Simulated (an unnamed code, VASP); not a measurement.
The cost of calculations on RbAgBr2

The system is a crystal of composition RbAgBr2. A run at the G₀W₀@LDA level (4 atoms, 2×2×2 k mesh) finished in 7.4 min in VASP, with 1 MPI rank on an AMD EPYC (Zen 5).

Cell: 4 atoms, space group P4/mmm, edges of 4.518, 4.518 and 6.356 Å, angles of 90°, 32.44 Å³ per atom. Single points, run with VASP 6.6.1. Settings: no spin polarisation.

Method       Basis                                 k mesh  Gap (eV)  Pressure (GPa)  Wall time  Hardware                                         Notes
PBE          PAW (Ag, Br, Rb_sv), 520 eV           4×4×4   1.18      0.9             42 s       1 MPI rank, Intel Xeon 6975P-C (Granite Rapids)  also forces and stress
r²SCAN       PAW (Ag, Br, Rb_sv), 520 eV           4×4×4   1.71      0.0             2.2 min    1 MPI rank, Intel Xeon 6975P-C (Granite Rapids)  also forces and stress
HSE06        PAW (Ag, Br, Rb_sv), 520 eV           4×4×2   2.51      0.7             15 min     1 MPI rank, Intel Xeon 6975P-C (Granite Rapids)  also forces and stress
G₀W₀@LDA     PAW (Ag_GW, Br_GW, Rb_sv_GW), 500 eV  2×2×2   2.47      –               7.4 min    1 MPI rank, AMD EPYC (Zen 5)                     47 bands; screening to 60 eV; PRECFOCK = Fast
G₀W₀@r²SCAN  PAW (Ag_GW, Br_GW, Rb_sv_GW), 500 eV  2×2×2   2.86      –               11 min     1 MPI rank, Intel Xeon                           356 bands; screening to 60 eV; PRECFOCK = Fast

At the same numerical settings on the same kind of machine, r²SCAN took about 3.2 times as long as PBE. No ratio to PBE is drawn for HSE06, G₀W₀@LDA or G₀W₀@r²SCAN, since the runs differ in hardware or settings. The gap is 0.53 eV wider with r²SCAN than with PBE. The 2.47 eV of G₀W₀@LDA is a quasiparticle gap; its starting point has 0.88 eV. The times of r²SCAN and HSE06 include a first step with PBE, which took 35 s and 15 s. Of the 11 min for G₀W₀@r²SCAN, the GW step itself took 2.4 min.

The cell is the same as above. Single points with forces and stress, computed with the unnamed code. Settings: no spin polarisation.

Method  Basis        k mesh  Gap (eV)  Pressure (GPa)
PBE     PAW, 420 eV  4×4×4   1.19      0.8
r²SCAN  PAW, 500 eV  6×6×4   1.75      0.0
HSE06   PAW, 420 eV  4×4×2   2.52      0.7

No ratio to PBE is drawn for r²SCAN or HSE06, since the runs differ in hardware or settings.

Starting cell: 4 atoms, space group P4/mmm, edges of 4.578, 4.578 and 6.433 Å, angles of 90°, 33.71 Å³ per atom. Relaxation of cell and atoms, run with VASP 6.6.1. Settings: plane waves to 550 eV with PAW (Ag, Br, Rb_sv); a 6×6×4 k mesh; no spin polarisation. r²SCAN took 9.8 min with 1 MPI rank on an Intel Xeon. Result: relaxed volume 32.48 Å³/atom, gap 1.71 eV.

The time of r²SCAN includes a first relaxation with PBE, which took 57 s.

Each step of the G₀W₀@LDA run was launched with:
    mpirun -np 1 vasp_std > vasp.out

Times are wall-clock times, each measured once on a host shared with other jobs, which makes it rough. The unnamed code was a development build of December 2026. Gaps are read on the k mesh, which can miss the band edges. Results belong to these settings; their convergence is not shown here.
